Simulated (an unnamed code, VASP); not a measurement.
# The cost of calculations on Gd2MnGa6

The system is a crystal of composition Gd2MnGa6. A run at the r²SCAN level (9 atoms, 5×5×5 k mesh) finished in 1.7 h in VASP, with 1 MPI rank on an Intel Xeon.

Starting cell: 9 atoms, space group Fm-3m, edges of 6.213 Å, angles of 60°, 18.84 Å³ per atom. Relaxation of cell and atoms, computed with the unnamed code. Further output: populations. Settings: plane waves to 420 eV with PAW; a 6×6×6 k mesh; spin-polarised; PBE. Result: relaxed volume 18.87 Å³/atom, no gap, net moment 16.15 μB.

Another cell: 9 atoms, space group Fm-3m, edges of 6.289 Å, angles of 60°, 19.54 Å³ per atom. Single point with forces, stress and populations, computed with VASP 6.6.1. Settings: plane waves to 800 eV with PAW (Ga_d, Gd, Mn_pv); a 5×5×5 k mesh; spin-polarised. r²SCAN took 1.7 h with 1 MPI rank on an Intel Xeon. Result: no gap, pressure −3.6 GPa, largest force 0.243 eV/Å, net moment 16.81 μB.

The time of r²SCAN includes a first step with PBE, which took 75 min.

Each step of the r²SCAN run was launched with `mpirun -np 1 vasp_std > vasp.out`.

Each time is the wall time of a single run on a shared host, where other jobs can slow it. Some runs may not have reached the lowest state. Results belong to these settings; their convergence is not shown here.
